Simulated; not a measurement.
Timings for C2H8AlClSi: LDA, CCSD(T) and more

C2H8AlClSi (SMILES C[SiH](Cl)[CH2][AlH2]) has 13 atoms, and is taken here as neutral and with spin multiplicity 1. A run at the CCSD(T)/def2-TZVPP level (300 basis functions) needed 3.4 min, on 4 threads of an Arm Neoverse V2. Every run below took under five minutes.

Neighbour distances include: Si–Cl 2.07 Å, Si–C 1.85 to 1.86 Å, Al–C 1.95 Å, Si–H 1.49 Å. Single points, computed with an electronic-structure code. Hardware for each run: 4 threads of an Arm Neoverse V2.

Method     Basis                       Energy (hartree)  Correlation energy (hartree)  HOMO–LUMO gap (eV)  Dipole (D)  Wall time  Notes
LDA        def2-TZVPP (300 functions)  −1068.78206       –                             4.30                –           2.1 s
BLYP-D4    def2-TZVPP (300 functions)  −1073.23539       –                             4.41                –           3.1 s
B97M-V     def2-TZVPP (300 functions)  −1073.03591       –                             4.94                –           11 s
r²SCAN-D4  def2-TZVPP (300 functions)  −1073.14232       –                             5.05                1.57        6.5 s      also forces
HSE06-D4   def2-TZVPP (300 functions)  −1072.76669       –                             5.70                –           4.3 s
LC-ωPBE    def2-TZVPP (300 functions)  −1072.92926       –                             11.19               –           3.2 s
PBE0-D4    def2-TZVPP (300 functions)  −1072.79325       –                             6.46                –           4.9 s
B2PLYP     def2-TZVPP (300 functions)  −1072.82556       –                             –                   –           6.5 s      17 frozen orbitals
MP2        def2-QZVPP (564 functions)  −1071.71436       −0.80603                      –                   –           26 s       17 frozen orbitals
RPA@PBE    def2-TZVPP (300 functions)  −1072.13449       −1.31880                      –                   –           6.0 s      17 frozen orbitals
CCSD(T)    def2-TZVPP (300 functions)  −1071.72328       −0.84777                      –                   –           3.4 min    17 frozen orbitals

With matching settings and hardware, B2PLYP/def2-TZVPP took about 3.0 times as long as LDA/def2-TZVPP, RPA@PBE/def2-TZVPP about 2.8 times and CCSD(T)/def2-TZVPP about 96 times. No ratio to LDA/def2-TZVPP is drawn for r²SCAN-D4/def2-TZVPP or MP2/def2-QZVPP, since the runs differ in settings.

The CCSD(T)/def2-TZVPP run was launched with:
    dft run in.yaml --threads 4 --pin off --events-out ev --progress --plain --max-ram 10444MiB

Each time is the wall time of a single run on a shared host, where other jobs can slow it. The program was a development build of December 2026, and later builds may differ in speed. Unless noted, its times include a search for a lower state from other starts. The results hold for the settings shown, and need not be converged.
